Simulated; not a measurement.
# The cost of calculations on GaN2H3IF

GaN2H3IF (SMILES [F][Ga-]1([I])[NH][NH2+]1) has 8 atoms, and is taken here as neutral and with spin multiplicity 1. A run at the CCSD(T)/def2-SVP level (115 basis functions) finished in 29 s, on 2 threads of an Arm Neoverse V1. Every run below took under a minute.

Neighbour distances include: Ga–I 2.46 Å, Ga–F 1.76 Å, Ga–N 1.87 to 2.12 Å, N–N 1.48 Å. Single points, computed with an electronic-structure code. Settings: core potential. Hardware for each run: 2 threads of an Arm Neoverse V1.

| Method | Basis | Energy (hartree) | Correlation energy (hartree) | Wall time | Notes |
| --- | --- | --- | --- | --- | --- |
| MP2 | def2-TZVPP (233 functions) | −2431.55161 | −1.39227 | 9.0 s | 16 frozen orbitals |
| CCSD(T) | def2-SVP (115 functions) | −2430.53168 | −0.89252 | 29 s | 16 frozen orbitals |

No ratio is drawn from the two times, since the runs differ in settings.

The CCSD(T)/def2-SVP run was launched with `dft run input.yaml --threads 2 --pin off --max-ram 4350MiB --events-out events.jsonl --progress --plain --runs-dir runs`.

Each time is the wall time of a single run on a shared host, where other jobs can slow it. The program was a development build of December 2026, and later builds may differ in speed. Unless noted, its times include a search for a lower state from other starts. The results hold for the settings shown, and need not be converged.
